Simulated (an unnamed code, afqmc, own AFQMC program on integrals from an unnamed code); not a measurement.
# Timings for GeSiH4OF: PBE and more

GeSiH4OF has 8 atoms, and is taken here with a charge of +1 and with spin multiplicity 1.

Neighbour distances include: Ge–Si 2.45 Å, Ge–F 1.75 Å, Ge–O 1.78 Å, Si–H 1.49 Å. The geometry need not be a minimum. Single points, run with the unnamed code.

| Method | Basis | Energy (hartree) | Correlation energy (hartree) | Wall time | Hardware | Notes |
| --- | --- | --- | --- | --- | --- | --- |
| PBE | def2-TZVP (171 functions) | −2543.15005 | – | 5.5 s | 1 thread, AMD EPYC 7R13 (Zen 3) | unrestricted |
| r²SCAN | def2-TZVP (171 functions) | −2543.66907 | – | 11 s | 1 thread, AMD EPYC 7R13 (Zen 3) | unrestricted |
| HF | def2-TZVP (171 functions) | −2540.75429 | – | 7.0 s | 1 × NVIDIA H100 + 1 thread, AMD EPYC 7R13 (Zen 3) | unrestricted |
| B3LYP | def2-TZVP (171 functions) | −2543.85296 | – | 8.5 s | 1 thread, AMD EPYC 7R13 (Zen 3) | unrestricted |
| PBE0 | def2-TZVP (171 functions) | −2543.21771 | – | 8.5 s | 1 thread, AMD EPYC 7R13 (Zen 3) | unrestricted |
| ωB97M-V | def2-TZVP (171 functions) | −2543.58957 | – | 26 s | 1 thread, AMD EPYC 7R13 (Zen 3) | unrestricted |
| B2PLYP | def2-TZVP (171 functions) | −2543.14735 | – | 22 s | 1 thread, AMD EPYC 7R13 (Zen 3) | 21 frozen orbitals; unrestricted |
| CCSD(T) | def2-TZVPP (208 functions) | −2541.53147 | −0.77474 | 6.0 s | 1 × NVIDIA H100 + 1 thread, AMD EPYC 7R13 (Zen 3) | 21 frozen orbitals |
| CCSD(T) | def2-QZVPP (393 functions) | −2541.64635 | −0.82953 | 26 s | 1 × NVIDIA H100 + 1 thread, AMD EPYC 7R13 (Zen 3) | 21 frozen orbitals |

No ratio to PBE/def2-TZVP is drawn for the higher levels, because of different hardware or settings or searches for a lower state.

The geometry is the same as above. Single point, computed with afqmc (an in-house AFQMC program). Settings: def2-TZVP (171 functions); 24 correlated electrons; integrals made beforehand. AFQMC/CISD (phaseless, with the CISD trial state; statistical error 0.45 millihartree) result: energy −2541.52069 hartree.

The AFQMC/CISD/def2-TZVP run was launched with `afqmc ham --method phaseless --trial cisd --walkers 900 --populations 20 --least-time 60 --time-step 0.005 --steps-per-block 50 --equilibration-blocks 28 --max-blocks 4000 --target-error 0.0003 --factor-cut 1e-05 --seed 1552 --release-times 0.21,0.42,0.63,0.9 --release-step 0.03 --release-every 5 --taylor-order 6`.

Each time is the wall time of a single run on a shared host, where other jobs can slow it. Other jobs may have used the GPU too. The times of the unnamed code are those of a development build of December 2026. Unless noted, its times include a search for a lower state from other starts. The results hold for the settings shown, and need not be converged.
